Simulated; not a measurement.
# What r²SCAN and CCSD(T) cost for C2H4Li2

C2H4Li2 has 8 atoms, and is taken here as neutral and with spin multiplicity 1. A run at the CCSD(T)/def2-TZVPP level (156 basis functions) finished in 38 s, on 1 thread of an Arm Neoverse V2. Every run below took under a minute.

Neighbour distances include: C–C 1.35 Å, Li–C 2.12 to 2.29 Å, Li–Li 2.32 Å, C–H 1.10 to 1.11 Å. Single points, computed with an electronic-structure code. Hardware for each run: 1 thread of an Arm Neoverse V2.

| Method | Basis | Energy (hartree) | Correlation energy (hartree) | HOMO–LUMO gap (eV) | Dipole (D) | Wall time | Notes |
| --- | --- | --- | --- | --- | --- | --- | --- |
| PBE0 | def2-TZVPD (144 functions) | −93.51373 | – | 5.48 | 0.62 | 4.5 s | also forces |
| CCSD(T) | def2-TZVPP (156 functions) | −93.44817 | −0.48883 | – | – | 38 s | 2 frozen orbitals |

No ratio is drawn from the two times, since the runs differ in settings.

Another geometry was used too. Neighbour distances include: C–C 1.34 Å, Li–C 2.11 to 2.48 Å, Li–Li 2.24 Å, C–H 1.09 to 1.10 Å. Single point, run with an electronic-structure code. Settings: def2-SVP (66 functions); no search from other starts. r²SCAN-D4 took 2.1 s on 1 thread of an Arm Neoverse V2. Result: energy −93.48745 hartree.

The CCSD(T)/def2-TZVPP run was launched with `dft run input.yaml --threads 1 --pin off --max-ram 2610MiB --events-out events.jsonl --progress --plain --runs-dir runs`.

Each time is the wall time of a single run on a shared host, where other jobs can slow it. The program was a development build of December 2026, and later builds may differ in speed. Unless noted, its times include a search for a lower state from other starts. The results hold for the settings shown, and need not be converged.
